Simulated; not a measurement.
# Be3O3: results and run times by method

Be3O3 has 6 atoms, and is taken here with a charge of +1 and with spin multiplicity 2. A run at the CCSD(T)/def2-TZVPP level (150 basis functions) needed 2.0 min, on 4 threads of an Arm Neoverse V2, building on an earlier run. Every run below took under five minutes.

Neighbour distances: O–O 1.57 Å, Be–O 1.40 to 1.62 Å. Single points, run with an electronic-structure code. Settings: unrestricted; no search from other starts; started from an earlier run. Hardware for each run: 4 threads of an Arm Neoverse V2.
- LDA (def2-TZVP, 150 functions): 0.85 s; energy −267.59321 hartree
- PBE-D4 (def2-TZVP, 150 functions; also forces): 1.6 s; energy −269.48165 hartree
- r²SCAN-D4 (def2-TZVP, 150 functions): 3.4 s; energy −269.66488 hartree
- PBE0-D4 (def2-TZVP, 150 functions): 2.4 s; energy −269.46729 hartree
- ωB97X-V (def2-TZVP, 150 functions): 17 s; energy −269.66984 hartree
- CCSD(T) (def2-TZVPP, 150 functions; 3 frozen orbitals): 2.0 min; energy −269.30332 hartree, correlation energy −0.91192 hartree

No ratio to PBE-D4/def2-TZVP is drawn for the higher levels, since the runs differ in settings. ⟨S²⟩ of the unrestricted determinant reaches 1.05, against 0.75 for a pure spin state.

The CCSD(T)/def2-TZVPP run was launched with `dft run in.yaml --threads 4 --pin off --events-out ev --progress --plain --max-ram 3916MiB`.

Each time is the wall time of a single run on a shared host, where other jobs can slow it. The times of the program are those of a development build of December 2026. The results hold for the settings shown, and need not be converged.
